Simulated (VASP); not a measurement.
# Timings for FeSbF3: PBE and PBE0

The system is a crystal of composition FeSbF3. A run at the PBE0 level (10 atoms, 4×4×2 k mesh) needed 3.5 h in VASP, with 1 MPI rank on an Intel Xeon.

Cell: 10 atoms, space group Cmcm, edges of 3.266, 5.559 and 7.764 Å, angles of 90°, 90° and 72.9°, 13.47 Å³ per atom. Single points with forces and stress, computed with VASP 6.6.1. Settings: plane waves to 520 eV with PAW (F, Fe, Sb); no spin polarisation.

| Method | k mesh | Gap (eV) | Pressure (GPa) | Largest force (eV/Å) | Wall time | Hardware | Notes |
| --- | --- | --- | --- | --- | --- | --- | --- |
| PBE | 9×9×4 | none | 2.6 | 1.807 | 5.6 min | 1 MPI rank, Intel Xeon Platinum 8488C (Sapphire Rapids) | also fields on a grid |
| PBE0 | 4×4×2 | none | 0.9 | 2.157 | 3.5 h | 1 MPI rank, Intel Xeon | PRECFOCK = Fast |

No ratio is drawn from the two times, since the runs differ in hardware and settings. The forces show that the atoms are well away from equilibrium. The time of PBE0 includes a first step with PBE, which took 60 s.

Each step of the PBE0 run was launched with `mpirun -np 1 vasp_std > vasp.out`.

Each time is the wall time of a single run on a shared host, where other jobs can slow it. The 4×4×2 mesh is coarse, and a denser one would cost more. Results belong to these settings; their convergence is not shown here.
